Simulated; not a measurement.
# The cost of calculations on CH5F2GaSi

CH5F2GaSi has 10 atoms, and is taken here as neutral and with spin multiplicity 1. A run at the r²SCAN-D4/def2-SVP level (117 basis functions) took 1.2 s, on 2 threads of an Intel Xeon 6975P-C (Granite Rapids). Every run below took under ten seconds.

Neighbour distances include: Ga–F 2.06 Å, Si–C 1.77 Å, Si–H 1.46 Å, F–H 0.98 Å. No bond of normal length joins CH4Si, HF and GaF, which come within 1.45 Å. Single points, run with an electronic-structure code. Each one ran with 2 threads of an Intel Xeon 6975P-C (Granite Rapids).
- r²SCAN-D4 (def2-SVP, 117 functions; no search from other starts): 1.2 s; energy −2454.47652 hartree, HOMO–LUMO gap 2.91 eV
- HF (STO-3G, 47 functions): 0.76 s; energy −2422.65195 hartree

No ratio is drawn from the two times, since the runs differ in settings.

The r²SCAN-D4/def2-SVP run was launched with `dft run input.yaml --threads 2 --pin off --max-ram 4350MiB --events-out events.jsonl --progress --plain --runs-dir runs`.

Times are wall-clock times, each measured once on a shared host, where other jobs can slow it. The program was a development build of December 2026, and later builds may differ in speed. Unless noted, its times include a search for a lower state from other starts. The results hold for the settings shown, and need not be converged.
